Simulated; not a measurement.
# How long does r²SCAN take for Ca2Ta2O6F?

The system is a periodic cell of composition Ca2Ta2O6F. A run at the r²SCAN level (22 atoms, 6×6×6 k mesh) finished in 2.2 min, on 1 thread of an Arm Neoverse V1. Every run below took under five minutes.

Cell: 22 atoms, space group Fd-3m, edges of 7.357 Å, angles of 60°, 12.80 Å³ per atom. Single points with forces, stress, populations and field gradients, run with an electronic-structure code. Settings: no spin polarisation. Each one ran with 1 thread of an Arm Neoverse V1.
- PBE (plane waves to 420 eV with PAW; 5×5×5 mesh): 40 s; no gap, pressure −0.8 GPa, largest force 0.078 eV/Å
- r²SCAN (plane waves to 500 eV with PAW; 6×6×6 mesh; also fields on a grid): 2.2 min; no gap, pressure −5.2 GPa, largest force 0.230 eV/Å

No ratio is drawn from the two times, since the runs differ in settings.

The r²SCAN run was launched with `dft run input.yaml --threads 1 --pin off --max-ram 2560MiB --backend cpu --events-out ev --progress --plain --runs-dir out`.

Times are wall-clock times, each measured once on a host shared with other jobs, which makes it rough. The program was a development build of December 2026, and later builds may differ in speed. Results belong to these settings; their convergence is not shown here.
